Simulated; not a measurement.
# What HF and r²SCAN cost for B2GeHBr

B2GeHBr (SMILES B=[B][Ge][Br]) has 5 atoms, and is taken here as neutral and with spin multiplicity 1. A run at the r²SCAN-D4/def2-SVP level (97 basis functions) took 0.84 s, on 2 threads of an Intel Xeon 6975P-C (Granite Rapids).

Neighbour distances: Ge–Br 2.37 Å, B–Ge 1.97 Å, B–B 1.47 Å, B–H 1.16 Å. Single points, run with an electronic-structure code. Each run used 2 threads of an Intel Xeon 6975P-C (Granite Rapids).

| Method | Basis | Energy (hartree) | HOMO–LUMO gap (eV) | Wall time | Notes |
| --- | --- | --- | --- | --- | --- |
| r²SCAN-D4 | def2-SVP (97 functions) | −4700.66698 | 0.62 | 0.84 s | no search from other starts |
| HF | STO-3G (47 functions) | −4645.56847 | – | 0.34 s |  |

No cost ratio is given, since the runs differ in settings.

The r²SCAN-D4/def2-SVP run was launched with `dft run input.yaml --threads 2 --pin off --max-ram 4350MiB --events-out events.jsonl --progress --plain --runs-dir runs`.

Times are wall-clock times, each measured once on a host shared with other jobs, which makes it rough. The program was a development build of December 2026, and later builds may differ in speed. Unless noted, its times include a search for a lower state from other starts. Results belong to these settings; their convergence is not shown here.
